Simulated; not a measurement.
# What PBE and HSE06 cost for B26As27

The system is a supercell of composition B26As27 with a charge of −3 per cell. A run at the HSE06 level (53 atoms, 1×1×1 shifted k mesh) needed 13 s, on one NVIDIA H100 GPU and 2 threads of an AMD EPYC 7R13 (Zen 3), building on an earlier run.

Cell: 53 atoms, edges of 10.202 Å, angles of 60°, 14.17 Å³ per atom. Single points with forces, run with an electronic-structure code. Settings: no spin polarisation. Each one ran with one NVIDIA H100 GPU and 2 threads of an AMD EPYC 7R13 (Zen 3).
- PBE (plane waves to 420 eV with PAW (an earlier set); 2×2×2 shifted mesh; started from an earlier run; also populations and analysis of states): 6.3 s; gap 0.78 eV, largest force 0.026 eV/Å
- r²SCAN (plane waves to 500 eV with PAW (an earlier set); 2×2×2 shifted mesh): 4.8 s; gap 0.98 eV, largest force 0.263 eV/Å
- HSE06 (plane waves to 420 eV with PAW (an earlier set); 1×1×1 shifted mesh; started from an earlier run; also populations and analysis of states): 13 s; largest force 0.777 eV/Å

No ratio to PBE is drawn for r²SCAN or HSE06, since the runs differ in settings. At one k point in this cell, the results of HSE06 may be off.

Each time is the wall time of a single run on a shared host, where other jobs can slow it. Other jobs may have used the GPU too. The program was a development build of December 2026, and later builds may differ in speed. Gaps lie between the cell's highest filled and lowest empty level on the k mesh. The 1×1×1 mesh is coarse, and a denser one would cost more. Results belong to these settings; their convergence is not shown here.
